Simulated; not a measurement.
# C2FLiS at 3 levels of theory: results, times and hardware

C2FLiS has 5 atoms, and is taken here as neutral and with spin multiplicity 1. A run at the CCSD(T)/def2-TZVPP level (154 basis functions) needed 53 s, on 1 thread of an Arm Neoverse V1. Every run below took under a minute.

Neighbour distances include: C–S 1.58 Å, C–F 1.48 Å, C–C 1.31 Å, Li–F 1.82 Å. Single points, computed with an electronic-structure code. Hardware for each run: 1 thread of an Arm Neoverse V1.
- PBE0 (def2-TZVPD, 177 functions; also forces): 6.9 s; energy −581.43525 hartree, HOMO–LUMO gap 3.39 eV, dipole 7.41 D
- CCSD(T) (def2-TZVPP, 154 functions; 8 frozen orbitals): 53 s; energy −580.97218 hartree, correlation energy −0.82019 hartree

No ratio is drawn from the two times, since the runs differ in settings.

Another geometry was used too. Neighbour distances include: C–S 1.58 Å, C–F 1.46 Å, C–C 1.27 Å, Li–F 1.77 Å. Single point, computed with an electronic-structure code. Settings: def2-SVP (69 functions); no search from other starts. r²SCAN-D4 took 2.2 s on 1 thread of an Arm Neoverse V1. Result: energy −581.31366 hartree.

The CCSD(T)/def2-TZVPP run was launched with `dft run input.yaml --threads 1 --pin off --max-ram 2610MiB --events-out events.jsonl --progress --plain --runs-dir runs`.

Times are wall-clock times, each measured once on a shared host, where other jobs can slow it. The times of the program are those of a development build of December 2026. Unless noted, its times include a search for a lower state from other starts. Results belong to these settings; their convergence is not shown here.
